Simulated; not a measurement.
# How long does CCSD(T) take for C3H5Al?

C3H5Al has 9 atoms, and is taken here as neutral and with spin multiplicity 1. A run at the CCSD(T)/def2-TZVPP level (205 basis functions) took 52 s, on 2 threads of an Arm Neoverse V1.

Neighbour distances: Al–C 1.93 Å, C–C 1.30 Å, Al–H 1.58 to 1.59 Å, C–H 1.08 to 1.09 Å. Single points, run with an electronic-structure code. Settings: def2-TZVPP (205 functions). Each run used 2 threads of an Arm Neoverse V1.
- PBE-D4: 2.2 s; energy −359.43771 hartree
- r²SCAN-D4: 4.2 s; energy −359.63222 hartree
- B3LYP-D4: 2.7 s; energy −359.77575 hartree
- PBE0-D4: 2.9 s; energy −359.47175 hartree, HOMO–LUMO gap 5.57 eV
- ωB97M-V: 9.5 s; energy −359.65553 hartree
- CCSD(T) (8 frozen orbitals): 52 s; energy −359.02945 hartree, correlation energy −0.61362 hartree

On like hardware and at like settings, r²SCAN-D4 took about 1.9 times as long as PBE-D4, ωB97M-V about 4.3 times and CCSD(T) about 24 times.

The CCSD(T) run was launched with `dft run in.yaml --threads 2 --pin off --events-out ev --progress --plain --max-ram 4352MiB`.

Each time is the wall time of a single run on a host shared with other jobs, which makes it rough. The program was a development build of December 2026, and later builds may differ in speed. Unless noted, its times include a search for a lower state from other starts. Results belong to these settings; their convergence is not shown here.
